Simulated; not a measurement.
# InSi2H5: results and run times by method

InSi2H5 (SMILES [SiH3][SiH2][In]) has 8 atoms, and is taken here as neutral and with spin multiplicity 1. A run at the CCSD(T)/def2-TZVP level (154 basis functions) finished in 9.0 s, on 2 threads of an Intel Xeon 6975P-C (Granite Rapids). Every run below took under ten seconds.

Neighbour distances: In–Si 2.84 Å, Si–Si 2.37 Å, Si–H 1.51 to 1.52 Å. Single points, run with an electronic-structure code. Settings: core potential. Hardware for each run: 2 threads of an Intel Xeon 6975P-C (Granite Rapids).
- PBE0 (def2-TZVPD, 187 functions; also forces): 3.3 s; energy −771.88991 hartree, HOMO–LUMO gap 3.36 eV, dipole 3.03 D
- CCSD(T) (def2-TZVP, 154 functions; 14 frozen orbitals): 9.0 s; energy −770.56991 hartree, correlation energy −0.56729 hartree

No cost ratio is given, since the runs differ in settings.

Another geometry was used too. Neighbour distances: In–Si 2.76 Å, Si–Si 2.33 Å, Si–H 1.46 to 1.50 Å. Single point, computed with an electronic-structure code. Settings: def2-SVP (87 functions); no search from other starts; core potential. r²SCAN-D4 took 0.72 s on 2 threads of an Intel Xeon 6975P-C (Granite Rapids). Result: energy −771.93693 hartree, HOMO–LUMO gap 2.44 eV.

The CCSD(T)/def2-TZVP run was launched with `dft run input.yaml --threads 2 --pin off --max-ram 4350MiB --events-out events.jsonl --progress --plain --runs-dir runs`.

Each time is the wall time of a single run on a host shared with other jobs, which makes it rough. The program was a development build of December 2026, and later builds may differ in speed. Unless noted, its times include a search for a lower state from other starts. The results hold for the settings shown, and need not be converged.
